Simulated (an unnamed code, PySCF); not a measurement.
# C5H9N3: results and run times by method

C5H9N3 (SMILES CCc1cnnn1C) has 17 atoms, and is taken here as neutral and with spin multiplicity 1. An NMR calculation at the PBE0/pcSseg-1 level (181 basis functions) finished in PySCF.

Neighbour distances: N–N 1.28 to 1.33 Å, C–N 1.34 to 1.43 Å, C–C 1.38 to 1.53 Å, C–H 1.07 to 1.09 Å. Single points, run with the unnamed code. Each one ran with 4 threads of an AMD EPYC 9R45 (Zen 5).

| Method | Basis | Energy (hartree) | Wall time | Notes |
| --- | --- | --- | --- | --- |
| r²SCAN-D4 | def2-SVP (157 functions) | −359.69938 | 0.76 s | no search from other starts |
| HF | STO-3G (49 functions) | −353.46243 | 0.12 s |  |

No ratio is drawn from the two times, since the runs differ in settings.

Neighbour distances: N–N 1.28 to 1.33 Å, C–N 1.34 to 1.43 Å, C–C 1.38 to 1.53 Å, C–H 1.07 to 1.09 Å. NMR calculation with field gradients and fields on a grid, computed with PySCF 2.14.0 (with in-house routines). Settings: pcSseg-1 (181 functions); density fitting; PBE0. Result: mean C shielding 116.0 ppm, mean H shielding 28.49 ppm, HOMO–LUMO gap 7.35 eV.

The r²SCAN-D4/def2-SVP run was launched with `dft run input.yaml --threads 4 --pin off --max-ram 7830MiB --events-out events.jsonl --progress --plain --runs-dir runs`.

Each time is the wall time of a single run on a host shared with other jobs, which makes it rough. The times of the unnamed code are those of a development build of December 2026. Unless noted, its times include a search for a lower state from other starts. Results belong to these settings; their convergence is not shown here.
